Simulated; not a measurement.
# AlSnSiPH2 at 2 levels of theory: results, times and hardware

AlSnSiPH2 has 6 atoms, and is taken here as neutral and with spin multiplicity 1. A run at the r²SCAN-D4/def2-SVP level (90 basis functions) needed 2.8 s, on 1 thread of an Intel Xeon at 2.7 GHz.

Neighbour distances include: Sn–P 2.43 Å, Sn–Si 2.88 Å, Al–Sn 2.85 Å, Si–P 2.17 Å. Single points, computed with an electronic-structure code. Each run used 1 thread of an Intel Xeon at 2.7 GHz.

| Method | Basis | Energy (hartree) | HOMO–LUMO gap (eV) | Wall time | Notes |
| --- | --- | --- | --- | --- | --- |
| r²SCAN-D4 | def2-SVP (90 functions) | −1088.50259 | 2.25 | 2.8 s | no search from other starts; core potential |
| HF | STO-3G (56 functions) | −6825.89863 | – | 1.6 s |  |

No ratio is drawn from the two times, since the runs differ in settings.

The r²SCAN-D4/def2-SVP run was launched with `dft run input.yaml --threads 1 --pin off --max-ram 2610MiB --events-out events.jsonl --progress --plain --runs-dir runs`.

Times are wall-clock times, each measured once on a shared host, where other jobs can slow it. The times of the program are those of a development build of December 2026. Unless noted, its times include a search for a lower state from other starts. The results hold for the settings shown, and need not be converged.
